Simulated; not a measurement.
# Timings for CH4Al2S: PBE, CCSD(T) and more

CH4Al2S has 8 atoms, and is taken here as neutral and with spin multiplicity 1. A run at the CCSD(T)/def2-TZVPP level (213 basis functions) needed 74 s, on 2 threads of an Arm Neoverse V1. Every run below took under five minutes.

Neighbour distances: Al–S 2.16 to 2.19 Å, Al–C 1.80 Å, Al–H 1.58 Å, C–H 1.09 Å. Single points, run with an electronic-structure code. Settings: def2-TZVPP (213 functions). Each one ran with 2 threads of an Arm Neoverse V1.

| Method | Energy (hartree) | Correlation energy (hartree) | HOMO–LUMO gap (eV) | Wall time | Notes |
| --- | --- | --- | --- | --- | --- |
| PBE-D4 | −923.10085 | – | – | 3.1 s |  |
| r²SCAN-D4 | −923.49129 | – | – | 6.5 s |  |
| B3LYP-D4 | −923.67383 | – | – | 3.8 s |  |
| PBE0-D4 | −923.18046 | – | 3.54 | 4.2 s |  |
| ωB97M-V | −923.51476 | – | – | 15 s |  |
| CCSD(T) | −922.15887 | −0.56723 | – | 74 s | 16 frozen orbitals |

At the same numerical settings on the same kind of machine, r²SCAN-D4 took about 2.1 times as long as PBE-D4, ωB97M-V about 4.7 times and CCSD(T) about 24 times.

The CCSD(T) run was launched with `dft run in.yaml --threads 2 --pin off --events-out ev --progress --plain --max-ram 4352MiB`.

Each time is the wall time of a single run on a host shared with other jobs, which makes it rough. The times of the program are those of a development build of December 2026. Unless noted, its times include a search for a lower state from other starts. The results hold for the settings shown, and need not be converged.
